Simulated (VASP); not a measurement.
# The cost of calculations on I

The system is a periodic cell of composition I. A run at the r²SCAN level (1 atom, 1×1×1 k mesh) finished in 24 min in VASP, with 1 MPI rank on an AMD EPYC (Zen 3).

Cell: 1 atom, edges of 15.000, 15.500 and 16.000 Å, angles of 90°. Single points with populations, run with VASP 6.6.1. Settings: a 1×1×1 k mesh; spin-polarised; symmetry off.

| Method | Basis | Gap (eV) | Net moment (μB) | Wall time | Hardware |
| --- | --- | --- | --- | --- | --- |
| PBE-D3(BJ) | PAW (I), 520 eV | none | 1.00 | 5.9 min | 1 MPI rank, Intel Xeon 6975P-C (Granite Rapids) |
| PBEsol | PAW (I), 520 eV | none | 1.00 | 6.0 min | 1 MPI rank, AMD EPYC 9R45 (Zen 5) |
| r²SCAN | PAW (I), 440 eV | 0.78 | 1.00 | 24 min | 1 MPI rank, AMD EPYC (Zen 3) |

No ratio to PBE-D3(BJ) is drawn for r²SCAN, since the runs differ in hardware and settings. The time of r²SCAN includes a first step with PBE, which took 6.3 min.

Each step of the r²SCAN run was launched with `mpirun -np 1 vasp_gam > vasp.out`.

Times are wall-clock times, each measured once on a shared host, where other jobs can slow it. Gaps lie between the cell's highest filled and lowest empty level on the k mesh. The results hold for the settings shown, and need not be converged.
